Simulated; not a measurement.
# How long does r²SCAN take for Li2PdTl?

The system is a crystal of composition Li2PdTl. A relaxation of cell and atoms at the r²SCAN level (4 atoms, 12×12×12 k mesh) needed 26 s, on 1 thread of an Intel Xeon 6975P-C (Granite Rapids).

Starting cell: 4 atoms, space group Fm-3m, edges of 4.434 Å, angles of 60°, 15.41 Å³ per atom. Relaxations of cell and atoms, run with an electronic-structure code. Settings: a 12×12×12 k mesh; no spin polarisation.

| Method | Basis | Relaxed volume (Å³/atom) | Gap (eV) | Wall time | Hardware |
| --- | --- | --- | --- | --- | --- |
| PBE | PAW, 420 eV | 16.19 | none | 26 s | 1 thread, Arm Neoverse V1 |
| r²SCAN | PAW, 500 eV | 15.61 | none | 26 s | 1 thread, Intel Xeon 6975P-C (Granite Rapids) |

No cost ratio is given, since the runs differ in hardware and settings.

The r²SCAN run was launched with `dft run input.yaml --threads 1 --pin off --max-ram 2560MiB --backend cpu --events-out ev --progress --plain --runs-dir out`.

Times are wall-clock times, each measured once on a host shared with other jobs, which makes it rough. The program was a development build of December 2026, and later builds may differ in speed. The results hold for the settings shown, and need not be converged.
